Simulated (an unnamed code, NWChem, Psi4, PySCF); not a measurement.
# How long does CCSD(T) take for C5H6?

C5H6 has 11 atoms, and is taken here with a charge of +1 and with spin multiplicity 2. A run at the CCSD(T)/cc-pVDZ level (100 basis functions) needed 82 s in the unnamed code, on 1 thread of an Intel Xeon 6975P-C (Granite Rapids).

Neighbour distances: C–C 1.20 to 1.48 Å, C–H 1.06 to 1.09 Å. Single points, run with the unnamed code. Settings: cc-pVDZ (100 functions); unrestricted. Hardware for each run: 1 thread of an Intel Xeon 6975P-C (Granite Rapids).

| Method | Energy (hartree) | Correlation energy (hartree) | Wall time | Notes |
| --- | --- | --- | --- | --- |
| BLYP | −193.65034 | – | 6.6 s |  |
| PBE | −193.47507 | – | 7.2 s |  |
| r²SCAN | −193.61986 | – | 12 s |  |
| HF | −192.48038 | – | 5.1 s |  |
| B3LYP | −193.74334 | – | 8.1 s |  |
| PBE0 | −193.49757 | – | 9.0 s |  |
| ωB97M-V | −193.63765 | – | 57 s |  |
| B2PLYP | −193.51678 | – | 11 s | 5 frozen orbitals |
| MP2 | −193.07955 | −0.59918 | 4.8 s | 5 frozen orbitals |
| RPA@PBE | −193.45518 | −1.02238 | 13 s | 5 frozen orbitals |
| CCSD(T) | −193.16360 | −0.68323 | 82 s | 5 frozen orbitals |

No ratio to PBE is drawn for the higher levels, because of different settings or searches for a lower state. MP2 gives 88 % of the correlation energy of CCSD(T).

The geometry is the same as above. Single points, computed with Psi4 1.11. Settings: cc-pVDZ (100 functions); unrestricted.

| Method | Energy (hartree) | Correlation energy (hartree) | Notes |
| --- | --- | --- | --- |
| revPBE | −193.69279 | – | also forces |
| TPSS | −193.78472 | – | also forces |
| HF | −192.48038 | – |  |
| PBE0 | −193.49757 | – | also forces |
| DSD-PBEP86 | −193.29401 | – | 5 frozen orbitals; density fitting for correlation |
| MP2 | −193.07955 | −0.59918 | 5 frozen orbitals |
| MP3 | −193.12571 | −0.64533 | 5 frozen orbitals |
| CCSD | −193.13821 | −0.65783 | 5 frozen orbitals |

MP2 gives 91 % of the correlation energy of CCSD.

The geometry is the same as above. Single points, computed with NWChem 7.3.0. Settings: cc-pVDZ (100 functions); unrestricted.

| Method | Energy (hartree) | Correlation energy (hartree) | Notes |
| --- | --- | --- | --- |
| PBE | −193.47507 | – |  |
| r²SCAN | −193.61978 | – |  |
| HF | −192.48038 | – |  |
| B3LYP | −193.74334 | – |  |
| B2PLYP | −193.51678 | – | 5 frozen orbitals |
| MP2 | −193.07955 | −0.59918 | 5 frozen orbitals |

The geometry is the same as above. Single points, run with PySCF 2.14.0. Settings: cc-pVDZ (100 functions); unrestricted. Each run used 1 thread of an Arm Neoverse V2.

| Method | Energy (hartree) |
| --- | --- |
| PBE | −193.47507 |
| r²SCAN | −193.61986 |
| B3LYP | −193.74334 |

The CCSD(T) run was launched with `dft run in.yaml --threads 1 --pin off --max-ram 3480MiB --events-out events.jsonl --progress --plain --runs-dir runs`.

Each time is the wall time of a single run on a shared host, where other jobs can slow it. The unnamed code was a development build of December 2026, and later builds may differ in speed. Unless noted, its times include a search for a lower state from other starts. Results belong to these settings; their convergence is not shown here.
